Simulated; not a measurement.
C2H6FGa: results and run times by method

C2H6FGa (SMILES C[CH]1[F+][GaH2-]1) has 10 atoms, and is taken here as neutral and with spin multiplicity 1. A geometry optimisation at the PBE0-D4/def2-TZVP level (177 basis functions) finished in 51 s, on 4 threads of an Arm Neoverse V1. Every run below took under a minute.

Neighbour distances include: Ga–F 2.14 Å, Ga–C 2.01 Å, C–F 1.52 Å, C–C 1.51 Å. Single points, run with an electronic-structure code. Each one ran with 2 threads of an Intel Xeon at 2.5 GHz (Skylake/Cascade Lake).

Method     Basis                     Energy (hartree)  Wall time  Notes
r²SCAN-D4  def2-SVP (104 functions)  −2103.99435       3.9 s      no search from other starts
HF         STO-3G (39 functions)     −2077.18638       1.1 s

No ratio is drawn from the two times, since the runs differ in settings.

Neighbour distances at the start include: Ga–F 2.15 Å, Ga–C 2.01 Å, C–F 1.52 Å, C–C 1.51 Å. Geometry optimisation, run with an electronic-structure code. Settings: def2-TZVP (177 functions). PBE0-D4 took 51 s on 4 threads of an Arm Neoverse V1. Result: energy −2104.11319 hartree, dipole 1.83 D.

The PBE0-D4/def2-TZVP run was launched with:
    dft run in.yaml --threads 4 --pin off --events-out ev --progress --plain --max-ram 10444MiB

Each time is the wall time of a single run on a host shared with other jobs, which makes it rough. The program was a development build of December 2026, and later builds may differ in speed. Unless noted, its times include a search for a lower state from other starts. Results belong to these settings; their convergence is not shown here.
